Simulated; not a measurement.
GaSnH2OCl2: results and run times by method

GaSnH2OCl2 has 7 atoms, and is taken here with a charge of +1 and with spin multiplicity 1. A run at the r²SCAN-D4/def2-SVP level (118 basis functions) took 4.8 s, on 2 threads of an Arm Neoverse N1. Every run below took under ten seconds.

Neighbour distances: Sn–Cl 2.33 to 2.62 Å, Sn–O 2.56 Å, Ga–Cl 2.33 Å, O–H 0.96 Å. Single points, run with an electronic-structure code. Each one ran with 2 threads of an Arm Neoverse N1.

Method     Basis                     Energy (hartree)  Wall time  Notes
r²SCAN-D4  def2-SVP (118 functions)  −3135.27729       4.8 s      no search from other starts; core potential
HF         STO-3G (70 functions)     −8848.29253       9.0 s

No cost ratio is given, since the runs differ in settings.

The r²SCAN-D4/def2-SVP run was launched with:
    dft run input.yaml --threads 2 --pin off --max-ram 4350MiB --events-out events.jsonl --progress --plain --runs-dir runs

Times are wall-clock times, each measured once on a shared host, where other jobs can slow it. The program was a development build of December 2026, and later builds may differ in speed. Unless noted, its times include a search for a lower state from other starts. Results belong to these settings; their convergence is not shown here.
